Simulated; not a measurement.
The cost of calculations on NaScSe2

The system is a crystal of composition NaScSe2. A run at the G₀W₀@PBE level (4 atoms, 4×4×4 k mesh) took 18 min, on 2 threads of an Intel Xeon Platinum 8259CL (Cascade Lake).

Cell: 4 atoms, space group R-3m, edges of 7.243 Å, angles of 31.5°, 22.96 Å³ per atom. Single points, computed with an electronic-structure code. Settings: no spin polarisation.

Method      Basis        k mesh  Gap (eV)  Pressure (GPa)  Largest force (eV/Å)  Wall time  Hardware                                              Notes
PBE         PAW, 420 eV  6×6×6   1.27      0.9             0.015                 2.5 s      4 threads, Arm Neoverse N1                            also forces and stress
r²SCAN      PAW, 500 eV  6×6×6   1.65      0.0             0.001                 7.2 s      2 threads, Arm Neoverse V1                            also forces and stress
HSE06       PAW, 420 eV  4×4×4   2.21      0.1             0.071                 49 s       4 threads, Arm Neoverse V2                            also forces, stress, bands on a path and fields on a grid
HSE06       PAW, 420 eV  6×6×6   2.21      0.0             0.065                 4.2 min    4 threads, Intel Xeon Platinum 8259CL (Cascade Lake)  also forces, stress and bands on a path
G₀W₀@HSE06  PAW, 420 eV  4×4×4   3.00      –               –                     9.9 min    2 threads, Intel Xeon Platinum 8259CL (Cascade Lake)  345 empty bands; screening to 140 eV; contour deformation
G₀W₀@LDA    PAW, 420 eV  4×4×4   2.59      –               –                     5.2 min    2 threads, Intel Xeon Platinum 8259CL (Cascade Lake)  345 empty bands; screening to 140 eV; contour deformation
G₀W₀@PBE    PAW, 420 eV  4×4×4   2.75      –               –                     18 min     2 threads, Intel Xeon Platinum 8259CL (Cascade Lake)  634 empty bands; screening to 210 eV; contour deformation

No ratio to PBE is drawn for the higher levels, since the runs differ in hardware and settings. The gap is 0.94 eV wider with HSE06 (6×6×6 mesh) than with PBE. The 3.00 eV of G₀W₀@HSE06 is a quasiparticle gap; its starting point has 2.21 eV.

Starting cell: 4 atoms, space group R-3m, edges of 7.257 Å, angles of 31.3°, 22.95 Å³ per atom. Relaxations at fixed volume, computed with an electronic-structure code. Settings: an 8×8×8 k mesh; no spin polarisation. Each one ran with 4 threads of an Arm Neoverse V1.

Method     Basis        Gap (eV)  Wall time
revPBE-D4  PAW, 420 eV  1.29      9.1 s
r²SCAN     PAW, 500 eV  1.65      26 s

No cost ratio is given, since the runs differ in settings.

The G₀W₀@PBE run was launched with:
    dft run input.yaml --threads 2 --pin off --max-ram 3686MiB --backend cpu --events-out ev --progress --plain --runs-dir out

Each time is the wall time of a single run on a shared host, where other jobs can slow it. The times of the program are those of a development build of December 2026. Gaps are read on the k mesh, which can miss the band edges. Results belong to these settings; their convergence is not shown here.
